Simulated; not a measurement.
# Ga4O5: results and run times by method

Ga4O5 has 9 atoms, and is taken here with a charge of −1 and with spin multiplicity 2. A run at the B2PLYP/def2-SVP level (198 basis functions) took 19 s, on 4 threads of an Arm Neoverse V2, building on an earlier run.

Neighbour distances: Ga–Ga 2.63 Å, Ga–O 1.74 to 1.94 Å. Single points, computed with an electronic-structure code. Settings: def2-SVP (198 functions); unrestricted; no search from other starts. Hardware for each run: 4 threads of an Arm Neoverse V2.

| Method | Energy (hartree) | Wall time | Notes |
| --- | --- | --- | --- |
| PBE-D4 | −8073.03959 | 6.5 s | started from an earlier run |
| PBE0-D4 | −8073.15165 | 14 s |  |
| B2PLYP | −8072.77181 | 19 s | 41 frozen orbitals; started from an earlier run |

No ratio to PBE-D4 is drawn for PBE0-D4 or B2PLYP, because of different settings or a start from an earlier run. The highest filled level lies above zero in at least one run, where the extra charge is then held only by the finite basis.

The B2PLYP run was launched with `dft run in.yaml --threads 4 --pin off --events-out ev --progress --plain --max-ram 4787MiB`.

Each time is the wall time of a single run on a shared host, where other jobs can slow it. The program was a development build of December 2026, and later builds may differ in speed. Results belong to these settings; their convergence is not shown here.
